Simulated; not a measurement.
# The cost of calculations on InBSiO

InBSiO (SMILES [O]1[B]2[Si][In]12) has 4 atoms, and is taken here as neutral and with spin multiplicity 1. A run at the r²SCAN-D4/def2-SVP level (72 basis functions) took 1.7 s, on 1 thread of an Intel Xeon 6975P-C (Granite Rapids).

Neighbour distances include: In–Si 2.81 Å, In–O 2.43 Å, In–B 2.69 Å, B–Si 1.92 Å. Single points, run with an electronic-structure code. Each run used 1 thread of an Intel Xeon 6975P-C (Granite Rapids).
- r²SCAN-D4 (def2-SVP, 72 functions; no search from other starts; core potential): 1.7 s; energy −579.50485 hartree, HOMO–LUMO gap 0.15 eV
- HF (STO-3G, 46 functions): 0.79 s; energy −6066.61365 hartree

No ratio is drawn from the two times, since the runs differ in settings.

The r²SCAN-D4/def2-SVP run was launched with `dft run input.yaml --threads 1 --pin off --max-ram 2610MiB --events-out events.jsonl --progress --plain --runs-dir runs`.

Each time is the wall time of a single run on a host shared with other jobs, which makes it rough. The program was a development build of December 2026, and later builds may differ in speed. Unless noted, its times include a search for a lower state from other starts. The results hold for the settings shown, and need not be converged.
